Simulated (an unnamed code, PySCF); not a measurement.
# How long does CCSD(T) take for CH5NSi?

CH5NSi (SMILES N=C[SiH3]) has 8 atoms, and is taken here as neutral and with spin multiplicity 1. A run at the CCSD(T)/def2-TZVPP level (174 basis functions) finished in 20 s in the unnamed code, on 2 threads of an Arm Neoverse V2. Every run below took under a minute.

Neighbour distances include: Si–C 1.89 Å, C–N 1.27 Å, Si–H 1.48 to 1.49 Å, N–H 1.02 Å. Single points, computed with the unnamed code. Hardware for each run: 2 threads of an Arm Neoverse V2.

| Method | Basis | Energy (hartree) | Correlation energy (hartree) | HOMO–LUMO gap (eV) | Dipole (D) | Wall time | Notes |
| --- | --- | --- | --- | --- | --- | --- | --- |
| BLYP-D4 | def2-TZVPP (174 functions) | −385.33704 | – | 3.99 | – | 1.4 s |  |
| revPBE-D4 | def2-TZVPP (174 functions) | −385.29272 | – | 3.98 | – | 1.2 s |  |
| B97M-V | def2-TZVPP (174 functions) | −385.28019 | – | 4.69 | – | 6.0 s |  |
| r²SCAN-D4 | def2-TZVPP (174 functions) | −385.27949 | – | 4.41 | 1.75 | 3.1 s | also forces |
| HSE06-D4 | def2-TZVPP (174 functions) | −385.11607 | – | 5.70 | – | 1.9 s |  |
| PBE0-D4 | def2-TZVPP (174 functions) | −385.12841 | – | 6.50 | – | 1.8 s |  |
| r²SCAN0-D4 | def2-TZVPP (174 functions) | −385.26264 | – | 6.80 | – | 2.8 s |  |
| PBE-QIDH | def2-TZVPP (174 functions) | −385.02384 | – | – | – | 2.7 s | 7 frozen orbitals |
| MP2 | def2-QZVPP (334 functions) | −384.71305 | −0.52451 | – | – | 11 s | 7 frozen orbitals |
| RPA@PBE | def2-TZVPP (174 functions) | −384.98882 | −0.85208 | – | – | 2.9 s | 7 frozen orbitals |
| CCSD(T) | def2-TZVPP (174 functions) | −384.72394 | −0.54901 | – | – | 20 s | 7 frozen orbitals |

On like hardware and at like settings, PBE-QIDH/def2-TZVPP took about 2.0 times as long as BLYP-D4/def2-TZVPP, RPA@PBE/def2-TZVPP about 2.1 times and CCSD(T)/def2-TZVPP about 14 times. No ratio to BLYP-D4/def2-TZVPP is drawn for r²SCAN-D4/def2-TZVPP or MP2/def2-QZVPP, since the runs differ in settings.

Another geometry was used too. Neighbour distances include: Si–C 1.90 Å, C–N 1.27 Å, Si–H 1.49 to 1.50 Å, N–H 1.03 Å. NMR calculations, computed with PySCF 2.14.0 (with in-house routines). Settings: pcSseg-2 (185 functions); density fitting. Hardware for each run: 1 thread of an Arm Neoverse V1.

| Method | Mean C shielding (ppm) | Mean H shielding (ppm) | HOMO–LUMO gap (eV) |
| --- | --- | --- | --- |
| PBE | −19.2 | 24.29 | 3.94 |
| B3LYP | −20.0 | 24.68 | 6.04 |

The CCSD(T)/def2-TZVPP run was launched with `dft run in.yaml --threads 2 --pin off --events-out ev --progress --plain --max-ram 4352MiB`.

Each time is the wall time of a single run on a shared host, where other jobs can slow it. The times of the unnamed code are those of a development build of December 2026. Unless noted, its times include a search for a lower state from other starts. Results belong to these settings; their convergence is not shown here.
